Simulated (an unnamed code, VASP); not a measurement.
TiNi at 5 levels of theory: results, times and hardware

The system is a crystal of composition TiNi. A run at the r²SCAN50 level (2 atoms, 5×5×4 k mesh) needed 66 min in VASP, with 4 MPI ranks on an Intel Xeon Platinum 8375C (Ice Lake).

Cell: 2 atoms, space group P4/mmm, edges of 2.736, 2.736 and 3.581 Å, angles of 90°, 13.40 Å³ per atom. Single points with forces, stress and populations, computed with VASP 6.6.1. Settings: spin-polarised.

Method    Basis                    k mesh   Gap (eV)  Pressure (GPa)  Net moment (μB)  Wall time  Hardware                                           Notes
PBE       PAW (Ni, Ti_sv), 520 eV  6×6×6    none      0.4             0.00             38 s       1 MPI rank, Intel Xeon Platinum 8375C (Ice Lake)   also fields on a grid
r²SCAN    PAW (Ni, Ti_sv), 520 eV  10×10×8  none      −2.6            0.00             5.5 min    1 MPI rank, AMD EPYC (Zen 5)
r²SCAN50  PAW (Ni, Ti_sv), 580 eV  5×5×4    none      6.1             0.34             66 min     4 MPI ranks, Intel Xeon Platinum 8375C (Ice Lake)

No ratio to PBE is drawn for r²SCAN or r²SCAN50, since the runs differ in hardware and settings. The times of r²SCAN and r²SCAN50 include a first step with PBE, which took 70 s and 14 s.

The cell is the same as above. Single points with forces and stress, run with the unnamed code. Settings: spin-polarised.

Method   Basis        k mesh   Gap (eV)  Pressure (GPa)  Net moment (μB)  Hardware                    Notes
PBE      PAW, 420 eV  8×8×6    none      1.9             1.00             2 threads, Arm Neoverse V2  total moment held
r²SCAN   PAW, 500 eV  10×10×8  none      −2.9            0.50             2 threads, Arm Neoverse V2
r²SCANh  PAW, 500 eV  5×5×4    none      −4.8            0.32             2 threads, Arm Neoverse V1

No ratio to PBE is drawn for r²SCAN or r²SCANh, since the runs differ in hardware or settings.

The starting cell is the same as above. Relaxations of cell and atoms, run with VASP 6.6.1.

Method  Basis                    k mesh    Relaxed volume (Å³/atom)  Gap (eV)  Wall time  Hardware                                                Notes
LDA     PAW (Ni, Ti_sv), 600 eV  14×14×10  12.49                     none      34 min     1 MPI rank, Intel Xeon Platinum 8559C (Emerald Rapids)  no spin polarisation
r²SCAN  PAW (Ni, Ti_sv), 660 eV  9×9×7     13.16                     none      20 min     1 MPI rank, Intel Xeon                                  spin-polarised; also populations

No cost ratio is given, since the runs differ in hardware and settings. The time of r²SCAN includes a first relaxation with PBE, which took 14 min.

Each step of the r²SCAN50 run was launched with:
    mpirun -np 4 vasp_std > vasp.out

Times are wall-clock times, each measured once on a host shared with other jobs, which makes it rough. The unnamed code was a development build of December 2026. The 5×5×4 mesh is coarse, and a denser one would cost more. Some runs may not have reached the lowest state. The results hold for the settings shown, and need not be converged.
